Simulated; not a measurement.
# The cost of calculations on TiSiH4OI4

TiSiH4OI4 has 11 atoms, and is taken here as neutral and with spin multiplicity 1. A run at the CCSD(T)/def2-SVP level (160 basis functions) needed 3.3 min, on 8 threads of an Arm Neoverse V2. Every run below took under five minutes.

Neighbour distances include: Ti–I 2.53 to 3.32 Å, Ti–O 1.88 Å, Si–O 1.71 Å, I–H 1.83 Å. The geometry comes from a search for a transition state. Single points, run with an electronic-structure code. Settings: core potential. Each run used 8 threads of an Arm Neoverse V2.

| Method | Basis | Energy (hartree) | Dipole (D) | Wall time | Notes |
| --- | --- | --- | --- | --- | --- |
| LDA | def2-TZVPP | −2402.35213 | 2.88 | 4.5 s | also forces |
| PBE-D4 | def2-TZVPP | −2407.26370 | 2.82 | 7.1 s | also forces |
| B97M-V | def2-TZVPP | −2407.35915 | 2.73 | 27 s | also forces |
| r²SCAN-D4 | def2-TZVPP | −2408.12549 | 2.95 | 14 s | also forces |
| B3LYP-D4 | def2-TZVPP | −2408.17874 | 2.99 | 15 s | also forces |
| PBE0-D4 | def2-TZVPP | −2407.38700 | 3.01 | 15 s | also forces |
| ωB97M-V | def2-TZVPP | −2407.53036 | 3.15 | 39 s | also forces |
| PBE-QIDH | def2-TZVPP | −2406.56523 | – | 34 s |  |
| MP2 | def2-TZVPP | −2404.29508 | – | 19 s |  |
| CCSD(T) | def2-SVP (160 functions) | −2402.28600 | – | 3.3 min |  |

On like hardware and at like settings, r²SCAN-D4/def2-TZVPP took about 2.0 times as long as PBE-D4/def2-TZVPP, and ωB97M-V/def2-TZVPP about 5.4 times. No ratio to PBE-D4/def2-TZVPP is drawn for PBE-QIDH/def2-TZVPP, MP2/def2-TZVPP or CCSD(T)/def2-SVP, since the runs differ in settings.

The CCSD(T)/def2-SVP run was launched with `dft run input.yaml --threads 8 --pin off --max-ram 18432MiB --backend cpu --events-out ev --progress --plain --runs-dir out`.

Each time is the wall time of a single run on a host shared with other jobs, which makes it rough. The times of the program are those of a development build of December 2026. Unless noted, its times include a search for a lower state from other starts. The results hold for the settings shown, and need not be converged.
